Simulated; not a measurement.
Timings for Ru2FeSi: PBE and r²SCAN

The system is a crystal of composition Ru2FeSi. A relaxation of cell and atoms at the r²SCAN level (4 atoms, 14×14×14 k mesh) needed 2.0 min, on 1 thread of an Intel Xeon 6975P-C (Granite Rapids). Every run below took under five minutes.

Starting cell: 4 atoms, space group Fm-3m, edges of 4.175 Å, angles of 60°, 12.87 Å³ per atom. Relaxations of cell and atoms, computed with an electronic-structure code. Further output: populations. Settings: a 14×14×14 k mesh; spin-polarised.

Method      Basis        Relaxed volume (Å³/atom)  Gap (eV)  Net moment (μB)  Wall time  Hardware
PBE-D3(BJ)  PAW, 420 eV  12.52                     none      3.81             1.7 min    1 thread, Arm Neoverse V1
r²SCAN      PAW, 500 eV  12.66                     none      4.08             2.0 min    1 thread, Intel Xeon 6975P-C (Granite Rapids)

No cost ratio is given, since the runs differ in hardware and settings.

The r²SCAN run was launched with:
    dft run input.yaml --threads 1 --pin off --max-ram 2560MiB --backend cpu --events-out ev --progress --plain --runs-dir out

Each time is the wall time of a single run on a host shared with other jobs, which makes it rough. The times of the program are those of a development build of December 2026. With spin, its times can include a search for a lower state. Some runs may not have reached the lowest state. The results hold for the settings shown, and need not be converged.
